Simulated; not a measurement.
# What r²SCAN and PBE0 cost for CH2AlLiO

CH2AlLiO (SMILES [Li][O][Al+][CH2-]) has 6 atoms, and is taken here as neutral and with spin multiplicity 3, which need not be its ground state. A run at the PBE0/def2-TZVPD level (155 basis functions) took 17 s, on 1 thread of an Intel Xeon at 2.5 GHz (Skylake/Cascade Lake).

Neighbour distances: Al–O 1.67 Å, Al–C 1.84 Å, Li–O 1.65 Å, C–H 1.09 Å. Single point, computed with an electronic-structure code. Settings: def2-TZVPD (155 functions); unrestricted. PBE0 took 17 s on 1 thread of an Intel Xeon at 2.5 GHz (Skylake/Cascade Lake). Result: energy −364.23904 hartree.

Another geometry was used too. Neighbour distances: Al–O 1.64 Å, Al–C 1.90 Å, Li–O 1.61 Å, C–H 1.11 Å. Single point, computed with an electronic-structure code. Settings: def2-SVP (65 functions); unrestricted; no search from other starts. r²SCAN-D4 took 6.3 s on 1 thread of an Intel Xeon at 2.5 GHz (Skylake/Cascade Lake). Result: energy −364.15953 hartree.

The PBE0/def2-TZVPD run was launched with `dft run input.yaml --threads 1 --pin off --max-ram 2610MiB --events-out events.jsonl --progress --plain --runs-dir runs`.

Times are wall-clock times, each measured once on a host shared with other jobs, which makes it rough. The program was a development build of December 2026, and later builds may differ in speed. Unless noted, its times include a search for a lower state from other starts. Results belong to these settings; their convergence is not shown here.
